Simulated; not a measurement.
# What r²SCAN and CCSD(T) cost for C4H11BFN

C4H11BFN (SMILES CC(C)N(C)BF) has 18 atoms, and is taken here as neutral and with spin multiplicity 1. A run at the CCSD(T)/def2-SVP level (153 basis functions) needed 44 s, on 4 threads of an Arm Neoverse V2. Every run below took under a minute.

Neighbour distances include: B–F 1.34 Å, C–N 1.46 to 1.47 Å, C–C 1.54 Å, B–N 1.40 Å. Single points, run with an electronic-structure code. Each one ran with 4 threads of an Arm Neoverse V2.
- PBE0 (def2-SVPD, 231 functions; also forces): 7.5 s; energy −337.97132 hartree, HOMO–LUMO gap 7.78 eV, dipole 2.58 D
- MP2 (def2-TZVPP, 371 functions; 7 frozen orbitals): 14 s; energy −337.94362 hartree, correlation energy −1.26483 hartree
- CCSD(T) (def2-SVP, 153 functions; 7 frozen orbitals): 44 s; energy −337.41704 hartree, correlation energy −1.12093 hartree

No ratio to PBE0/def2-SVPD is drawn for MP2/def2-TZVPP or CCSD(T)/def2-SVP, since the runs differ in settings.

Another geometry was used too. Neighbour distances include: B–F 1.34 Å, C–N 1.45 to 1.46 Å, C–C 1.53 Å, B–N 1.38 Å. Single point, run with an electronic-structure code. Settings: def2-SVP (153 functions); no search from other starts. r²SCAN-D4 took 2.2 s on 4 threads of an Arm Neoverse V2. Result: energy −338.14380 hartree.

The CCSD(T)/def2-SVP run was launched with `dft run input.yaml --threads 4 --pin off --max-ram 7830MiB --events-out events.jsonl --progress --plain --runs-dir runs`.

Times are wall-clock times, each measured once on a host shared with other jobs, which makes it rough. The times of the program are those of a development build of December 2026. Unless noted, its times include a search for a lower state from other starts. The results hold for the settings shown, and need not be converged.
